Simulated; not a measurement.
How long does HSE06 take for VSi32C32?

The system is a supercell of composition VSi32C32. A run at the HSE06 level (65 atoms, 1×1×1 shifted k mesh) finished in 17 s, on one NVIDIA GB200 GPU and 8 threads of an Arm Neoverse V2. Every run below took under a minute.

Cell: 65 atoms, edges of 8.714 Å, angles of 90°, 10.18 Å³ per atom. Single point with forces, populations and analysis of states, run with an electronic-structure code. Settings: plane waves to 420 eV with PAW; a 1×1×1 shifted k mesh; spin-polarised; symmetry off; total moment held. HSE06 took 17 s on one NVIDIA GB200 GPU and 8 threads of an Arm Neoverse V2. Result: largest force 0.447 eV/Å.

At one k point in this cell, the results of HSE06 may be off.

Starting cell: 65 atoms, edges of 8.714 Å, angles of 90°, 10.18 Å³ per atom. Its atoms' positions may differ from those above. Relaxation of the atoms, run with an electronic-structure code. Further output: populations. Settings: plane waves to 420 eV with PAW; a 1×1×1 shifted k mesh; spin-polarised; symmetry off. PBEsol took 43 s on 7 threads of an Arm Neoverse V2. Result: gap 0.28 eV, net moment 5.00 μB.

The HSE06 run was launched with:
    dft run in.yaml --threads 8 --pin off --max-ram 118750MiB --runs-dir r --events-out ev --progress --plain --backend cuda --devices 0, --max-vram 170GiB

Times are wall-clock times, each measured once on a host shared with other jobs, which makes it rough. Other jobs may have used the GPU too. The program was a development build of December 2026, and later builds may differ in speed. With spin, its times can include a search for a lower state. Gaps lie between the cell's highest filled and lowest empty level on the k mesh. The 1×1×1 mesh is coarse, and a denser one would cost more. The results hold for the settings shown, and need not be converged.
